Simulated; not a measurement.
Cs3H4 at 3 levels of theory: results, times and hardware

Cs3H4 has 7 atoms, and is taken here with a charge of +1 and with spin multiplicity 3, which need not be its ground state. A run at the PBE0-D4/def2-TZVP level (111 basis functions) finished in 3.4 s, on 4 threads of an AMD EPYC 7B13 (Zen 3). Every run below took under ten seconds.

Neighbour distances: Cs–Cs 4.09 to 4.42 Å, Cs–H 2.82 to 3.36 Å, H–H 0.75 Å. Single points, run with an electronic-structure code. Settings: def2-TZVP (111 functions); unrestricted; no search from other starts; core potential. Each run used 4 threads of an AMD EPYC 7B13 (Zen 3).

Method     Energy (hartree)  Wall time  Notes
PBE-D4     −62.58888         2.8 s      started from an earlier run
r²SCAN-D4  −62.60190         6.0 s      started from an earlier run
PBE0-D4    −62.56304         3.4 s

No ratio to PBE-D4 is drawn for r²SCAN-D4 or PBE0-D4, because of different settings or a start from an earlier run.

The PBE0-D4 run was launched with:
    dft run in.yaml --threads 4 --pin off --events-out ev --progress --plain --max-ram 3916MiB

Each time is the wall time of a single run on a host shared with other jobs, which makes it rough. The program was a development build of December 2026, and later builds may differ in speed. The results hold for the settings shown, and need not be converged.
